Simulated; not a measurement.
# The cost of calculations on C4H6BClGe

C4H6BClGe (SMILES ClC1=CC=[C]([GeH3])B1) has 13 atoms, and is taken here as neutral and with spin multiplicity 1. A run at the r²SCAN-D4/def2-SVP level (150 basis functions) needed 5.7 s, on 2 threads of an Intel Xeon at 2.5 GHz (Skylake/Cascade Lake). Every run below took under ten seconds.

Neighbour distances include: Ge–C 1.94 Å, C–Cl 1.72 Å, C–C 1.34 to 1.48 Å, B–C 1.57 to 1.59 Å. Single points, computed with an electronic-structure code. Each run used 2 threads of an Intel Xeon at 2.5 GHz (Skylake/Cascade Lake).
- r²SCAN-D4 (def2-SVP, 150 functions; no search from other starts): 5.7 s; energy −2717.32910 hartree, HOMO–LUMO gap 1.56 eV
- HF (STO-3G, 58 functions): 1.6 s; energy −2683.77405 hartree

No cost ratio is given, since the runs differ in settings.

The r²SCAN-D4/def2-SVP run was launched with `dft run input.yaml --threads 2 --pin off --max-ram 5220MiB --events-out events.jsonl --progress --plain --runs-dir runs`.

Each time is the wall time of a single run on a host shared with other jobs, which makes it rough. The program was a development build of December 2026, and later builds may differ in speed. Unless noted, its times include a search for a lower state from other starts. The results hold for the settings shown, and need not be converged.
